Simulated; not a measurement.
# Timings for AlSiH3SeF: HF and r²SCAN

AlSiH3SeF (SMILES [F][AlH-]1[SiH][SeH+]1) has 7 atoms, and is taken here as neutral and with spin multiplicity 2. A run at the r²SCAN-D4/def2-SVP level (97 basis functions) took 3.6 s, on 2 threads of an Arm Neoverse V2. Every run below took under ten seconds.

Neighbour distances include: Si–Se 2.62 Å, Al–Se 2.52 Å, Al–Si 2.43 Å, Al–F 1.65 Å. Single points, computed with an electronic-structure code. Settings: unrestricted. Each one ran with 2 threads of an Arm Neoverse V2.
- r²SCAN-D4 (def2-SVP, 97 functions; no search from other starts): 3.6 s; energy −3034.53796 hartree
- HF (STO-3G, 44 functions): 0.28 s; energy −2997.97187 hartree

No ratio is drawn from the two times, since the runs differ in settings.

The r²SCAN-D4/def2-SVP run was launched with `dft run input.yaml --threads 2 --pin off --max-ram 4350MiB --events-out events.jsonl --progress --plain --runs-dir runs`.

Times are wall-clock times, each measured once on a host shared with other jobs, which makes it rough. The times of the program are those of a development build of December 2026. Unless noted, its times include a search for a lower state from other starts. The results hold for the settings shown, and need not be converged.
